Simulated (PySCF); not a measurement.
# The cost of calculations on C5H13GeP

C5H13GeP (SMILES [PH2][GeH]1[CH2]CCC[CH2]1) has 20 atoms, and is taken here as neutral and with spin multiplicity 1. An NMR calculation at the PBE0/pcSseg-1 level (215 basis functions) took 73 s in PySCF, on 1 thread of an Arm Neoverse N1. Every run below took under five minutes.

Neighbour distances include: Ge–P 2.33 Å, Ge–C 1.96 Å, C–C 1.53 Å, Ge–H 1.54 Å. NMR calculations, run with PySCF 2.14.0 (with in-house routines). Settings: pcSseg-1 (215 functions); density fitting. Hardware for each run: 1 thread of an Arm Neoverse N1.

| Method | Mean C shielding (ppm) | Mean H shielding (ppm) | HOMO–LUMO gap (eV) | Wall time | Notes |
| --- | --- | --- | --- | --- | --- |
| KT2 | 157.4 | 29.42 | 5.83 | 87 s |  |
| PBE0 | 161.5 | 29.62 | 7.84 | 73 s | continuum solvent, chloroform |

No cost ratio is given, since the runs differ in settings.

Times are wall-clock times, each measured once on a host shared with other jobs, which makes it rough. Results belong to these settings; their convergence is not shown here.
